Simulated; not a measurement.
# KNOBr2 at 5 levels of theory: results, times and hardware

KNOBr2 (SMILES O=NBr.[K][Br]) has 5 atoms, and is taken here as neutral and with spin multiplicity 1. A run at the RPA@PBE/def2-TZVP level (191 basis functions) needed 2.4 min, on 1 thread of an Intel Xeon at 2.5 GHz (Skylake/Cascade Lake).

Neighbour distances: K–Br 2.85 Å, N–Br 1.98 Å, N–O 1.16 Å. No bond of normal length joins NOBr and KBr, which come within 4.30 Å. Single points, run with an electronic-structure code. Settings: def2-TZVP (191 functions). Each one ran with 1 thread of an Intel Xeon at 2.5 GHz (Skylake/Cascade Lake).

| Method | Energy (hartree) | Correlation energy (hartree) | Wall time | Notes |
| --- | --- | --- | --- | --- |
| PBE-D3(BJ)-ATM | −5877.16161 | – | 32 s |  |
| B3LYP | −5878.33876 | – | 33 s |  |
| ωB97M-V | −5877.91823 | – | 53 s |  |
| ωB97X | −5878.28671 | – | 44 s |  |
| RPA@PBE | −5874.99162 | −1.74182 | 2.4 min | 25 frozen orbitals |

No ratio to PBE-D3(BJ)-ATM is drawn for the higher levels, because of searches for a lower state.

The RPA@PBE run was launched with `dft run in.yaml --threads 1 --pin off --max-ram 2610MiB --events-out events.jsonl --progress --plain --runs-dir runs`.

Times are wall-clock times, each measured once on a shared host, where other jobs can slow it. The times of the program are those of a development build of December 2026. Unless noted, its times include a search for a lower state from other starts. The results hold for the settings shown, and need not be converged.
